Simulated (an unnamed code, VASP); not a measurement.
# What r²SCAN cost for CrO2

The system is a crystal of composition CrO2. A relaxation of cell and atoms at the r²SCAN level (3 atoms, 18×18×18 k mesh) took 3.6 min in the unnamed code, on 1 thread of a virtual AMD Turin (Zen 5).

Starting cell: 3 atoms, space group R3m, edges of 5.339 Å, angles of 28.2°, 10.00 Å³ per atom. Relaxation of cell and atoms, computed with the unnamed code. Settings: plane waves to 500 eV with PAW; an 18×18×18 k mesh; no spin polarisation. r²SCAN took 3.6 min on 1 thread of a virtual AMD Turin (Zen 5). Result: relaxed volume 9.95 Å³/atom, gap 0.18 eV.

Starting cell: 3 atoms, space group R3m, edges of 5.409 Å, angles of 27.4°, 9.87 Å³ per atom. Relaxation of cell and atoms, computed with VASP 6.6.1. Settings: plane waves to 600 eV with PAW (Cr_pv, O); a 12×12×12 k mesh; no spin polarisation; PBEsol. Result: relaxed volume 10.01 Å³/atom, gap 0.22 eV.

The r²SCAN run was launched with `dft run input.yaml --threads 1 --pin off --max-ram 2560MiB --backend cpu --events-out ev --progress --plain --runs-dir out`.

Times are wall-clock times, each measured once on a host shared with other jobs, which makes it rough. The unnamed code was a development build of December 2026, and later builds may differ in speed. Gaps are read on the k mesh, which can miss the band edges. Results belong to these settings; their convergence is not shown here.
